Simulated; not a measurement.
# How long does CCSD(T) take for C3H8AlF2N?

C3H8AlF2N (SMILES CC[N](C)[Al]([F])[F]) has 15 atoms, and is taken here as neutral and with spin multiplicity 1. A run at the CCSD(T)/def2-SVP level (142 basis functions) took 17 s, on 4 threads of an Intel Xeon Platinum 8488C (Sapphire Rapids). Every run below took under a minute.

Neighbour distances include: Al–F 1.64 Å, Al–N 1.76 Å, C–N 1.45 Å, C–C 1.51 Å. Single points, computed with an electronic-structure code. Each one ran with 4 threads of an Intel Xeon Platinum 8488C (Sapphire Rapids).

| Method | Basis | Energy (hartree) | Correlation energy (hartree) | HOMO–LUMO gap (eV) | Dipole (D) | Wall time | Notes |
| --- | --- | --- | --- | --- | --- | --- | --- |
| BLYP-D4 | def2-TZVPP (340 functions) | −616.28071 | – | 4.05 | – | 2.8 s |  |
| revPBE-D4 | def2-TZVPP (340 functions) | −616.20206 | – | 4.21 | – | 2.7 s |  |
| B97M-V | def2-TZVPP (340 functions) | −616.21756 | – | 4.58 | – | 9.0 s |  |
| r²SCAN-D4 | def2-TZVPP (340 functions) | −616.14588 | – | 4.80 | 2.55 | 5.5 s | also forces |
| HSE06-D4 | def2-TZVPP (340 functions) | −615.82110 | – | 5.51 | – | 4.7 s |  |
| PBE0-D4 | def2-TZVPP (340 functions) | −615.84621 | – | 6.29 | – | 4.1 s |  |
| ωB97X-V | def2-TZVPP (340 functions) | −616.19737 | – | 10.63 | – | 9.5 s |  |
| B2PLYP | def2-TZVPP (340 functions) | −615.98267 | – | – | – | 8.0 s | 11 frozen orbitals |
| MP2 | def2-TZVPP (340 functions) | −615.17265 | −1.31265 | – | – | 6.5 s | 11 frozen orbitals |
| RPA@PBE | def2-TZVPP (340 functions) | −615.86111 | −2.07919 | – | – | 8.5 s | 11 frozen orbitals |
| CCSD(T) | def2-SVP (142 functions) | −614.43375 | −1.11009 | – | – | 17 s | 11 frozen orbitals |

At the same numerical settings on the same kind of machine, B2PLYP/def2-TZVPP took about 2.9 times as long as BLYP-D4/def2-TZVPP, MP2/def2-TZVPP about 2.4 times and RPA@PBE/def2-TZVPP about 3.1 times. No ratio to BLYP-D4/def2-TZVPP is drawn for r²SCAN-D4/def2-TZVPP or CCSD(T)/def2-SVP, since the runs differ in settings.

The CCSD(T)/def2-SVP run was launched with `dft run in.yaml --threads 4 --pin off --events-out ev --progress --plain --max-ram 11315MiB`.

Each time is the wall time of a single run on a shared host, where other jobs can slow it. The times of the program are those of a development build of December 2026. Unless noted, its times include a search for a lower state from other starts. Results belong to these settings; their convergence is not shown here.
